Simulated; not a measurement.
Timings for SnNH6OCl: HF and B3LYP

SnNH6OCl has 10 atoms, and is taken here as neutral and with spin multiplicity 1. A geometry optimisation at the B3LYP/def2-SVP level (102 basis functions) finished in 21 s, on 2 threads of an Intel Xeon 6975P-C (Granite Rapids). Every run below took under a minute.

Neighbour distances at the start include: Sn–Cl 2.38 Å, Sn–O 1.98 Å, Sn–H 1.70 to 1.72 Å, O–H 0.97 Å. No bond of normal length joins SnH3OCl and NH3, which come within 2.21 Å. Geometry optimisation, run with an electronic-structure code. Settings: def2-SVP (102 functions); core potential. B3LYP took 21 s on 2 threads of an Intel Xeon 6975P-C (Granite Rapids). Result: energy −807.95686 hartree, dipole 3.69 D.

Neighbour distances at the start include: Sn–Cl 2.40 Å, Sn–O 1.96 Å, Sn–H 1.68 to 1.71 Å, O–H 0.94 Å. No bond of normal length joins SnH3OCl and NH3, which come within 2.58 Å. Geometry optimisation, computed with an electronic-structure code. Settings: def2-SVP (102 functions); core potential. HF took 20 s on 2 threads of an Arm Neoverse V2. Result: energy −805.45077 hartree, dipole 3.13 D.

The B3LYP run was launched with:
    dft run input.yaml --threads 2 --pin off --max-ram 3072MiB --backend cpu --events-out ev --progress --plain --runs-dir out

Times are wall-clock times, each measured once on a shared host, where other jobs can slow it. The times of the program are those of a development build of December 2026. Unless noted, its times include a search for a lower state from other starts. The results hold for the settings shown, and need not be converged.
